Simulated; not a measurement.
# How long does PBE0 take for FeCl2?

FeCl2 has 3 atoms, and is taken here with a charge of +1 and with spin multiplicity 2. A run at the PBE0-D4/def2-TZVP level (119 basis functions) finished in 3.7 min, on 4 threads of an Intel Xeon at 2.5 GHz. Every run below took under five minutes.

Neighbour distances: Fe–Cl 2.06 Å. Single points, run with an electronic-structure code. Settings: def2-TZVP (119 functions); unrestricted. Hardware for each run: 4 threads of an Intel Xeon at 2.5 GHz.
- PBE-D4 (no search from other starts; started from an earlier run): 13 s; energy −2183.25475 hartree
- r²SCAN-D4 (no search from other starts; started from an earlier run): 99 s; energy −2183.77498 hartree
- PBE0-D4: 3.7 min; energy −2183.30115 hartree

No ratio to PBE-D4 is drawn for r²SCAN-D4 or PBE0-D4, because of different settings or a start from an earlier run. ⟨S²⟩ of the unrestricted determinant reaches 2.54, against 0.75 for a pure spin state.

The PBE0-D4 run was launched with `dft run in.yaml --threads 4 --pin off --events-out ev --progress --plain --max-ram 3916MiB`.

Times are wall-clock times, each measured once on a shared host, where other jobs can slow it. The times of the program are those of a development build of December 2026. Unless noted, its times include a search for a lower state from other starts. Results belong to these settings; their convergence is not shown here.
